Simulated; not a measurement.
# How long does CCSD(T) take for AlBSiH5O?

AlBSiH5O (SMILES B[SiH+][O][AlH2]) has 9 atoms, and is taken here with a charge of +1 and with spin multiplicity 1. A run at the CCSD(T)/def2-TZVPP level (216 basis functions) needed 51 s, on 2 threads of an Arm Neoverse V2. Every run below took under a minute.

Neighbour distances include: Si–O 1.56 Å, Al–O 1.77 Å, B–Si 2.01 Å, Si–H 1.48 Å. Single points, computed with an electronic-structure code. Settings: def2-TZVPP (216 functions). Each one ran with 2 threads of an Arm Neoverse V2.

| Method | Energy (hartree) | Correlation energy (hartree) | HOMO–LUMO gap (eV) | Wall time | Notes |
| --- | --- | --- | --- | --- | --- |
| PBE-D4 | −634.39342 | – | – | 2.0 s |  |
| r²SCAN-D4 | −634.70012 | – | – | 4.2 s |  |
| B3LYP-D4 | −634.88012 | – | – | 2.4 s |  |
| PBE0-D4 | −634.45473 | – | 4.85 | 2.6 s |  |
| ωB97M-V | −634.73321 | – | – | 9.0 s |  |
| CCSD(T) | −633.73101 | −0.55902 | – | 51 s | 12 frozen orbitals |

With matching settings and hardware, r²SCAN-D4 took about 2.0 times as long as PBE-D4, ωB97M-V about 4.4 times and CCSD(T) about 25 times.

The CCSD(T) run was launched with `dft run in.yaml --threads 2 --pin off --events-out ev --progress --plain --max-ram 4352MiB`.

Times are wall-clock times, each measured once on a shared host, where other jobs can slow it. The times of the program are those of a development build of December 2026. Unless noted, its times include a search for a lower state from other starts. The results hold for the settings shown, and need not be converged.
